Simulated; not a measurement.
How long does PBE0 take for Ca2S2?

Ca2S2 has 4 atoms, and is taken here with a charge of −1 and with spin multiplicity 2. A run at the PBE0-D4/def2-TZVPD level (164 basis functions) needed 5.5 s, on 4 threads of an Arm Neoverse V1, building on an earlier run. Every run below took under ten seconds.

Neighbour distances: Ca–Ca 3.30 Å, Ca–S 2.53 Å. Single points, computed with an electronic-structure code. Settings: def2-TZVPD (164 functions); unrestricted; no search from other starts; started from an earlier run. Hardware for each run: 4 threads of an Arm Neoverse V1.

Method     Energy (hartree)  Wall time
PBE-D4     −2151.02717       3.3 s
r²SCAN-D4  −2151.68223       9.0 s
PBE0-D4    −2151.17287       5.5 s

No ratio to PBE-D4 is drawn for r²SCAN-D4 or PBE0-D4, because of a start from an earlier run. The highest filled level lies above zero in at least one run, where the extra charge is then held only by the finite basis.

The PBE0-D4 run was launched with:
    dft run in.yaml --threads 4 --pin off --events-out ev --progress --plain --max-ram 3916MiB

Each time is the wall time of a single run on a host shared with other jobs, which makes it rough. The program was a development build of December 2026, and later builds may differ in speed. Results belong to these settings; their convergence is not shown here.
